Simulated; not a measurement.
# What PBE and RPA@PBE cost for Ti3

Ti3 has 3 atoms, and is taken here with a charge of −1 and with spin multiplicity 2. A run at the RPA@PBE/def2-TZVPD level (144 basis functions) finished in 16 s, on 4 threads of an AMD EPYC 7B13 (Zen 3), building on an earlier run.

Neighbour distances: Ti–Ti 2.37 to 2.53 Å. Single points, computed with an electronic-structure code. Settings: unrestricted; no search from other starts. Hardware for each run: 4 threads of an AMD EPYC 7B13 (Zen 3).

| Method | Basis | Energy (hartree) | Correlation energy (hartree) | Wall time | Notes |
| --- | --- | --- | --- | --- | --- |
| BLYP-D4 | def2-TZVPD (144 functions) | −2548.32019 | – | 16 s | started from an earlier run |
| PBE-D4 | def2-TZVPD (144 functions) | −2547.57492 | – | 22 s | started from an earlier run |
| r²SCAN-D4 | def2-TZVPD (144 functions) | −2548.10925 | – | 47 s | started from an earlier run; also forces |
| HF | STO-3G (54 functions) | −2518.70648 | – | 2.8 s |  |
| PBE0-D4 | def2-TZVPD (144 functions) | −2547.57119 | – | 18 s | started from an earlier run |
| r²SCAN0-D4 | def2-TZVPD (144 functions) | −2548.00599 | – | 61 s | started from an earlier run |
| r²SCANh-D4 | def2-TZVPD (144 functions) | −2548.06363 | – | 37 s | started from an earlier run |
| RPA@PBE | def2-TZVPD (144 functions) | −2546.52707 | −1.87765 | 16 s | 15 frozen orbitals; started from an earlier run |

No ratio to PBE-D4/def2-TZVPD is drawn for the higher levels, because of different settings or a start from an earlier run. The highest filled level lies above zero in at least one run, where the extra charge is then held only by the finite basis. ⟨S²⟩ of the unrestricted determinant reaches 4.36, against 0.75 for a pure spin state.

The RPA@PBE/def2-TZVPD run was launched with `dft run in.yaml --threads 4 --pin off --events-out ev --progress --plain --max-ram 3916MiB`.

Each time is the wall time of a single run on a shared host, where other jobs can slow it. The program was a development build of December 2026, and later builds may differ in speed. Results belong to these settings; their convergence is not shown here.
